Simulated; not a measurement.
# The cost of calculations on InN2

InN2 has 3 atoms, and is taken here with a charge of −1 and with spin multiplicity 3, which need not be its ground state. A run at the PBE0-D4/def2-TZVPD level (130 basis functions) finished in 1.4 s, on 4 threads of an Intel Xeon Platinum 8488C (Sapphire Rapids). Every run below took under ten seconds.

Neighbour distances: N–N 1.11 Å. No bond of normal length joins In and N2, which come within 2.84 Å. Single points, run with an electronic-structure code. Settings: def2-TZVPD (130 functions); unrestricted; no search from other starts; core potential. Hardware for each run: 4 threads of an Intel Xeon Platinum 8488C (Sapphire Rapids).
- PBE-D4 (started from an earlier run): 1.1 s; energy −299.59332 hartree
- r²SCAN-D4 (started from an earlier run): 2.1 s; energy −299.71671 hartree
- PBE0-D4: 1.4 s; energy −299.57705 hartree

No ratio to PBE-D4 is drawn for r²SCAN-D4 or PBE0-D4, because of different settings or a start from an earlier run. The highest filled level lies above zero in at least one run, where the extra charge is then held only by the finite basis.

The PBE0-D4 run was launched with `dft run in.yaml --threads 4 --pin off --events-out ev --progress --plain --max-ram 3916MiB`.

Times are wall-clock times, each measured once on a host shared with other jobs, which makes it rough. The program was a development build of December 2026, and later builds may differ in speed. The results hold for the settings shown, and need not be converged.
